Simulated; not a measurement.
Ca2AgSi3: results and run times by method

The system is a crystal of composition Ca2AgSi3. A relaxation of cell and atoms at the r²SCAN level (12 atoms, 5×5×5 k mesh) took 49 s, on 4 threads of an Intel Xeon Platinum 8488C (Sapphire Rapids).

Starting cell: 12 atoms, space group Fmmm, edges of 8.394, 8.310 and 5.998 Å, angles of 69.7°, 68.2° and 42.1°, 21.55 Å³ per atom. Relaxations of cell and atoms, computed with an electronic-structure code. Settings: no spin polarisation.

Method  Basis                         k mesh  Relaxed volume (Å³/atom)  Gap (eV)  Wall time  Hardware
PBE     PAW, 420 eV                   8×8×8   21.70                     none      6.9 min    1 thread, Arm Neoverse V2
r²SCAN  PAW (an earlier set), 500 eV  5×5×5   21.46                     none      49 s       4 threads, Intel Xeon Platinum 8488C (Sapphire Rapids)

No cost ratio is given, since the runs differ in hardware and settings.

The r²SCAN run was launched with:
    dft run input.yaml --threads 4 --pin off --max-ram 10240MiB --backend cpu --events-out ev --progress --plain --runs-dir out

Times are wall-clock times, each measured once on a host shared with other jobs, which makes it rough. The program was a development build of December 2026, and later builds may differ in speed. Results belong to these settings; their convergence is not shown here.
